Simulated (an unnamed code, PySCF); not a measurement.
# How long does ωB97 take for C2H2BrN?

C2H2BrN has 6 atoms, and is taken here with a charge of −1 and with spin multiplicity 2. A run at the ωB97/def2-SVPD level (117 basis functions) needed 4.4 s in the unnamed code, on 2 threads of an Arm Neoverse V1.

Neighbour distances: C–Br 1.94 Å, C–N 1.15 Å, C–C 1.44 Å, C–H 1.09 Å. Single point with forces, run with the unnamed code. Settings: def2-SVPD (117 functions); unrestricted. ωB97 took 4.4 s on 2 threads of an Arm Neoverse V1. Result: energy −2705.99800 hartree.

Neighbour distances: C–Br 1.94 Å, C–N 1.15 Å, C–C 1.44 Å, C–H 1.09 Å. Single point, run with PySCF 2.14.0. Settings: def2-SVPD (117 functions); unrestricted; PBE. Result: energy −2705.34213 hartree.

The highest filled level lies above zero in at least one run, where the extra charge is then held only by the finite basis.

The ωB97 run was launched with `dft run in.yaml --threads 2 --pin off --events-out ev --progress --plain --max-ram 4352MiB`.

Times are wall-clock times, each measured once on a host shared with other jobs, which makes it rough. The unnamed code was a development build of December 2026, and later builds may differ in speed. Unless noted, its times include a search for a lower state from other starts. Results belong to these settings; their convergence is not shown here.
